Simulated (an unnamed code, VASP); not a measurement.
# Timings for BaPbS3: r²SCAN

The system is a crystal of composition BaPbS3. A relaxation of cell and atoms at the r²SCAN+rVV10 level (5 atoms, 4×4×4 k mesh) needed 81 s in the unnamed code, on 2 threads of an Intel Xeon at 2.5 GHz (Skylake/Cascade Lake).

Starting cell: 5 atoms, space group Pm-3m, edges of 5.154 Å, angles of 90°, 27.38 Å³ per atom. Relaxation of cell and atoms, run with the unnamed code. Settings: plane waves to 500 eV with PAW; a 4×4×4 k mesh; no spin polarisation. r²SCAN+rVV10 took 81 s on 2 threads of an Intel Xeon at 2.5 GHz (Skylake/Cascade Lake). Result: relaxed volume 27.65 Å³/atom, no gap.

Another cell: 5 atoms, space group Pm-3m, edges of 5.222 Å, angles of 90°, 28.48 Å³ per atom. Single point, run with VASP 6.6.1. Settings: plane waves to 500 eV with PAW (Ba_sv, Pb_d, S); a 4×4×4 k mesh; no spin polarisation; PBE with 1 MPI rank on an Intel Xeon. Result: no gap, pressure 0.6 GPa.

The r²SCAN+rVV10 run was launched with `dft run input.yaml --threads 2 --pin off --max-ram 2211MiB --backend cpu --events-out ev --progress --plain --runs-dir out`.

Each time is the wall time of a single run on a host shared with other jobs, which makes it rough. The times of the unnamed code are those of a development build of December 2026. The results hold for the settings shown, and need not be converged.
